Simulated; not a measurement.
# Timings for GeSiH2O: r²SCAN, CCSD(T) and more

GeSiH2O (SMILES [O-][SiH]=[GeH]) has 5 atoms, and is taken here with a charge of −1 and with spin multiplicity 2. A run at the CCSD(T)/def2-SVPD level (101 basis functions) finished in 26 s, on 2 threads of an Arm Neoverse V2.

Neighbour distances: Ge–Si 2.37 Å, Si–O 1.57 Å, Ge–H 1.60 Å, Si–H 1.54 Å. Single points, computed with an electronic-structure code. Settings: unrestricted. Hardware for each run: 2 threads of an Arm Neoverse V2.

| Method | Basis | Energy (hartree) | Correlation energy (hartree) | Wall time | Notes |
| --- | --- | --- | --- | --- | --- |
| PBE0 | def2-TZVPD (155 functions) | −2442.54330 | – | 7.8 s | also forces |
| MP2 | def2-TZVPPD (176 functions) | −2440.99355 | −0.60475 | 6.6 s | 15 frozen orbitals |
| CCSD(T) | def2-SVPD (101 functions) | −2440.48734 | −0.55887 | 26 s | 15 frozen orbitals |

No ratio to PBE0/def2-TZVPD is drawn for MP2/def2-TZVPPD or CCSD(T)/def2-SVPD, since the runs differ in settings.

Another geometry was used too. Neighbour distances: Ge–Si 2.29 Å, Si–O 1.54 Å, Ge–H 1.69 Å, Si–H 1.57 Å. Single point, run with an electronic-structure code. Settings: def2-SVPD (101 functions); unrestricted; no search from other starts. r²SCAN-D4 took 3.3 s on 2 threads of an Arm Neoverse V2. Result: energy −2442.48720 hartree.

The CCSD(T)/def2-SVPD run was launched with `dft run input.yaml --threads 2 --pin off --max-ram 4350MiB --events-out events.jsonl --progress --plain --runs-dir runs`.

Times are wall-clock times, each measured once on a host shared with other jobs, which makes it rough. The program was a development build of December 2026, and later builds may differ in speed. Unless noted, its times include a search for a lower state from other starts. The results hold for the settings shown, and need not be converged.
